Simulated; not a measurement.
# The cost of calculations on CH3AlBrFSi

CH3AlBrFSi has 8 atoms, and is taken here as neutral and with spin multiplicity 1. A run at the r²SCAN-D4/def2-SVP level (111 basis functions) needed 1.2 s, on 2 threads of an Intel Xeon 6975P-C (Granite Rapids). Every run below took under ten seconds.

Neighbour distances include: Al–Br 2.25 Å, Al–Si 2.84 Å, Si–C 1.73 Å, Al–C 1.96 Å. No bond of normal length joins CH2AlBrSi and HF, which come within 1.67 Å. Single points, computed with an electronic-structure code. Each one ran with 2 threads of an Intel Xeon 6975P-C (Granite Rapids).

| Method | Basis | Energy (hartree) | HOMO–LUMO gap (eV) | Wall time | Notes |
| --- | --- | --- | --- | --- | --- |
| r²SCAN-D4 | def2-SVP (111 functions) | −3245.03284 | 3.07 | 1.2 s | no search from other starts |
| HF | STO-3G (49 functions) | −3206.26166 | – | 0.20 s |  |

No cost ratio is given, since the runs differ in settings.

The r²SCAN-D4/def2-SVP run was launched with `dft run input.yaml --threads 2 --pin off --max-ram 4350MiB --events-out events.jsonl --progress --plain --runs-dir runs`.

Times are wall-clock times, each measured once on a shared host, where other jobs can slow it. The program was a development build of December 2026, and later builds may differ in speed. Unless noted, its times include a search for a lower state from other starts. The results hold for the settings shown, and need not be converged.
